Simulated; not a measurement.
# How long does PBE0 take for C3H11HfN?

C3H11HfN (SMILES [CH3][Hf]([CH3])([CH3])[NH2]) has 16 atoms, and is taken here as neutral and with spin multiplicity 3, which need not be its ground state. A run at the PBE0/def2-SVPD level (203 basis functions) needed 31 s, on 2 threads of an Intel Xeon 6975P-C (Granite Rapids).

Neighbour distances: Hf–N 2.03 Å, Hf–C 2.22 Å, N–H 1.02 Å, C–H 1.11 Å. Single point, run with an electronic-structure code. Settings: def2-SVPD (203 functions); unrestricted; core potential. PBE0 took 31 s on 2 threads of an Intel Xeon 6975P-C (Granite Rapids). Result: energy −223.21420 hartree.

Another geometry was used too. Neighbour distances: Hf–N 2.05 Å, Hf–C 2.24 to 2.26 Å, N–H 1.02 Å, C–H 1.09 Å. Single point, run with an electronic-structure code. Settings: def2-SVP (143 functions); unrestricted; no search from other starts; core potential. r²SCAN-D4 took 6.3 s on 2 threads of an Intel Xeon 6975P-C (Granite Rapids). Result: energy −223.35106 hartree.

The PBE0/def2-SVPD run was launched with `dft run input.yaml --threads 2 --pin off --max-ram 6090MiB --events-out events.jsonl --progress --plain --runs-dir runs`.

Each time is the wall time of a single run on a host shared with other jobs, which makes it rough. The times of the program are those of a development build of December 2026. Unless noted, its times include a search for a lower state from other starts. Results belong to these settings; their convergence is not shown here.
